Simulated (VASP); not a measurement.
# TiAl3 at 3 levels of theory: results, times and hardware

The system is a periodic cell of composition TiAl3. A run at the r²SCAN level (32 atoms, 2×2×2 k mesh) finished in 20 min in VASP, with 1 MPI rank on an Intel Xeon.

Cell: 32 atoms, space group I4/mmm, edges of 7.690, 7.690 and 8.624 Å, angles of 90°, 15.93 Å³ per atom. Single points with forces and stress, computed with VASP 6.6.1. Settings: a 2×2×2 k mesh; no spin polarisation. Hardware for each run: 1 MPI rank on an Intel Xeon.

| Method | Basis | Gap (eV) | Pressure (GPa) | Wall time | Notes |
| --- | --- | --- | --- | --- | --- |
| LDA | PAW (Al, Ti_sv), 500 eV | none | −5.2 | 7.5 min |  |
| PBE | PAW (Al, Ti_sv), 500 eV | none | 0.1 | 5.9 min |  |
| r²SCAN | PAW (Al, Ti_sv), 550 eV | none | −2.0 | 20 min | also fields on a grid |

No ratio to PBE is drawn for r²SCAN, since the runs differ in settings. The time of r²SCAN includes a first step with PBE, which took 7.0 min.

Each step of the r²SCAN run was launched with `mpirun -np 1 vasp_std > vasp.out`.

Times are wall-clock times, each measured once on a host shared with other jobs, which makes it rough. Results belong to these settings; their convergence is not shown here.
